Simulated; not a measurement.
# What LDA and r²SCAN cost for RbGeBr3

The system is a crystal of composition RbGeBr3. A relaxation of cell and atoms at the r²SCAN level (20 atoms, 4×4×4 k mesh) finished in 7.5 min, on 6 threads of an AMD EPYC 7R43 (Zen 3). Every run below took under ten minutes.

Starting cell: 20 atoms, space group Pna2_1, edges of 8.129, 7.611 and 11.249 Å, angles of 90°, 34.80 Å³ per atom. Relaxation of cell and atoms, run with an electronic-structure code. Settings: plane waves to 500 eV with PAW (an earlier set); a 4×4×4 k mesh; no spin polarisation. r²SCAN took 7.5 min on 6 threads of an AMD EPYC 7R43 (Zen 3). Result: relaxed volume 35.77 Å³/atom, gap 2.41 eV.

The cell is the same as at the start above. Single point with forces, stress, Bader charges and fields on a grid, computed with an electronic-structure code. Settings: plane waves to 420 eV with PAW; a 4×4×4 k mesh; no spin polarisation. LDA took 2.5 min on 4 threads of an Arm Neoverse N1. Result: gap 1.72 eV, pressure −1.4 GPa, largest force 0.160 eV/Å.

The r²SCAN run was launched with `dft run input.yaml --threads 6 --pin off --max-ram 14336MiB --backend cpu --events-out ev --progress --plain --runs-dir out`.

Each time is the wall time of a single run on a shared host, where other jobs can slow it. The times of the program are those of a development build of December 2026. Gaps are read on the k mesh, which can miss the band edges. Results belong to these settings; their convergence is not shown here.
